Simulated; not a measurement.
# Timings for BSiH4I: PBE and PBE0

BSiH4I has 7 atoms, and is taken here as neutral and with spin multiplicity 1. A geometry optimisation at the PBE0-D4/def2-TZVP level (142 basis functions) finished in 27 s, on 2 threads of an Arm Neoverse V1. Every run below took under a minute.

Neighbour distances at the start: Si–I 2.45 Å, B–Si 1.91 Å, Si–H 1.51 Å, B–H 1.21 to 1.35 Å. Geometry optimisation, run with an electronic-structure code. Settings: def2-TZVP (142 functions); core potential. PBE0-D4 took 27 s on 2 threads of an Arm Neoverse V1. Result: energy −614.32003 hartree, dipole 1.48 D.

Neighbour distances at the start: Si–I 2.50 Å, B–Si 2.01 Å, Si–H 1.42 Å, B–H 1.15 Å. Geometry optimisation, computed with an electronic-structure code. Settings: def2-SVP (78 functions); core potential. PBE-D4 took 30 s on 2 threads of an Arm Neoverse V1. Result: energy −614.11630 hartree, dipole 1.48 D.

The PBE0-D4/def2-TZVP run was launched with `dft run in.yaml --threads 2 --pin off --events-out ev --progress --plain --max-ram 4352MiB`.

Each time is the wall time of a single run on a host shared with other jobs, which makes it rough. The program was a development build of December 2026, and later builds may differ in speed. Unless noted, its times include a search for a lower state from other starts. Results belong to these settings; their convergence is not shown here.
